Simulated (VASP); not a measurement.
# RbNbF3 at 2 levels of theory: results, times and hardware

The system is a crystal of composition RbNbF3. A run at the r²SCAN+U+SOC level (5 atoms, 4×4×4 shifted k mesh) took 34 min in VASP, with 4 MPI ranks on an Intel Xeon Platinum 8488C (Sapphire Rapids).

Cell: 5 atoms, space group Amm2, edges of 4.189, 4.333 and 4.333 Å, angles of 89.6°, 90° and 90°, 15.73 Å³ per atom. Single point with forces, stress, populations and fields on a grid, computed with VASP 6.6.1. Settings: plane waves to 660 eV with PAW (F, Nb_sv, Rb_sv); a 4×4×4 shifted k mesh; noncollinear spin. r²SCAN+U+SOC (U = 3.22 eV on Nb) took 34 min with 4 MPI ranks on an Intel Xeon Platinum 8488C (Sapphire Rapids). Result: pressure 15.0 GPa, largest force 6.323 eV/Å.

The forces show that the atoms are well away from equilibrium. The time of r²SCAN+U+SOC includes a first step with PBE, which took 3.5 min.

Another cell: 5 atoms, space group Amm2, edges of 4.123, 4.268 and 4.268 Å, angles of 89.6°, 90° and 90°, 15.02 Å³ per atom. Single point with forces, stress, populations and fields on a grid, computed with VASP 6.6.1. Settings: plane waves to 600 eV with PAW (F, Nb_sv, Rb_sv); a 5×4×4 k mesh; noncollinear spin. PBE+SOC took 19 min with 1 MPI rank on an Intel Xeon. Result: pressure 22.1 GPa, largest force 6.728 eV/Å.

The forces show that the atoms are well away from equilibrium.

Each step of the r²SCAN+U+SOC run was launched with `mpirun -np 4 vasp_ncl > vasp.out`.

Each time is the wall time of a single run on a shared host, where other jobs can slow it. The results hold for the settings shown, and need not be converged.
